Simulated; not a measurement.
How long does CCSD(T) take for GaPH6O3?

GaPH6O3 (SMILES O[PH+](O)[O][GaH3-]) has 11 atoms, and is taken here as neutral and with spin multiplicity 1. A run at the CCSD(T)/def2-SVP level (122 basis functions) took 20 s, on 2 threads of an Arm Neoverse V2. Every run below took under a minute.

Neighbour distances include: Ga–O 2.05 Å, P–O 1.51 to 1.59 Å, Ga–H 1.57 to 1.63 Å, P–H 1.40 Å. Single points, computed with an electronic-structure code. Hardware for each run: 2 threads of an Arm Neoverse V2.

Method   Basis                       Energy (hartree)  Correlation energy (hartree)  Wall time  Notes
MP2      def2-TZVPP (267 functions)  −2493.41193       −1.12758                      7.5 s      17 frozen orbitals
CCSD(T)  def2-SVP (122 functions)    −2492.55618       −0.96210                      20 s       17 frozen orbitals

No cost ratio is given, since the runs differ in settings.

The CCSD(T)/def2-SVP run was launched with:
    dft run input.yaml --threads 2 --pin off --max-ram 5220MiB --events-out events.jsonl --progress --plain --runs-dir runs

Times are wall-clock times, each measured once on a shared host, where other jobs can slow it. The program was a development build of December 2026, and later builds may differ in speed. Unless noted, its times include a search for a lower state from other starts. Results belong to these settings; their convergence is not shown here.
